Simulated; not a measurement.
# CF4Si: results and run times by method

CF4Si (SMILES F[Si]C(F)(F)F) has 6 atoms, and is taken here as neutral and with spin multiplicity 3, which need not be its ground state. A run at the r²SCAN-D4/def2-SVP level (88 basis functions) finished in 9.3 s, on 1 thread of an AMD EPYC (Zen 3). Every run below took under ten seconds.

Neighbour distances: Si–F 1.64 Å, Si–C 1.98 Å, C–F 1.33 to 1.34 Å. Single points, computed with an electronic-structure code. Settings: unrestricted. Hardware for each run: 1 thread of an AMD EPYC (Zen 3).

| Method | Basis | Energy (hartree) | Wall time | Notes |
| --- | --- | --- | --- | --- |
| r²SCAN-D4 | def2-SVP (88 functions) | −726.26903 | 9.3 s | no search from other starts |
| HF | STO-3G (34 functions) | −715.07778 | 1.0 s |  |

No cost ratio is given, since the runs differ in settings.

The r²SCAN-D4/def2-SVP run was launched with `dft run input.yaml --threads 1 --pin off --max-ram 2610MiB --events-out events.jsonl --progress --plain --runs-dir runs`.

Times are wall-clock times, each measured once on a shared host, where other jobs can slow it. The program was a development build of December 2026, and later builds may differ in speed. Unless noted, its times include a search for a lower state from other starts. Results belong to these settings; their convergence is not shown here.
